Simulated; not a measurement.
# LaSc3N4 at 4 levels of theory: results, times and hardware

The system is a crystal of composition LaSc3N4. A run at the HSE06 level (8 atoms, 6×6×2 k mesh) finished in 2.6 min, on 4 threads of an Arm Neoverse V1. Every run below took under five minutes.

Cell: 8 atoms, space group P3m1, edges of 3.792, 3.792 and 10.099 Å, angles of 90°, 90° and 120°, 15.72 Å³ per atom. Single points with forces, stress and bands on a path, computed with an electronic-structure code. Settings: no spin polarisation. Each one ran with 4 threads of an Arm Neoverse V1.

| Method | Basis | k mesh | Gap (eV) | Pressure (GPa) | Largest force (eV/Å) | Wall time |
| --- | --- | --- | --- | --- | --- | --- |
| PBE | PAW, 420 eV | 12×12×4 | 2.05 | 1.2 | 0.071 | 18 s |
| r²SCAN | PAW, 500 eV | 12×12×4 | 2.33 | 0.0 | 0.005 | 25 s |
| HSE06 | PAW, 420 eV | 6×6×2 | 3.03 | −0.9 | 0.182 | 2.6 min |
| PBE0 | PAW, 420 eV | 6×6×2 | 3.73 | −0.9 | 0.182 | 2.7 min |

No ratio to PBE is drawn for r²SCAN, HSE06 or PBE0, since the runs differ in settings.

Starting cell: 8 atoms, space group P3m1, edges of 3.805, 3.805 and 10.118 Å, angles of 90°, 90° and 120°, 15.86 Å³ per atom. Relaxation of cell and atoms, computed with an electronic-structure code. Settings: plane waves to 500 eV with PAW; a 12×12×2 k mesh; no spin polarisation. r²SCAN took 61 s on 4 threads of an Arm Neoverse V1. Result: relaxed volume 15.72 Å³/atom, gap 2.33 eV.

The HSE06 run was launched with `dft run input.yaml --threads 4 --pin off --max-ram 6451MiB --backend cpu --events-out ev --progress --plain --runs-dir out`.

Each time is the wall time of a single run on a shared host, where other jobs can slow it. The times of the program are those of a development build of December 2026. Gaps are read on the k mesh, which can miss the band edges. The results hold for the settings shown, and need not be converged.
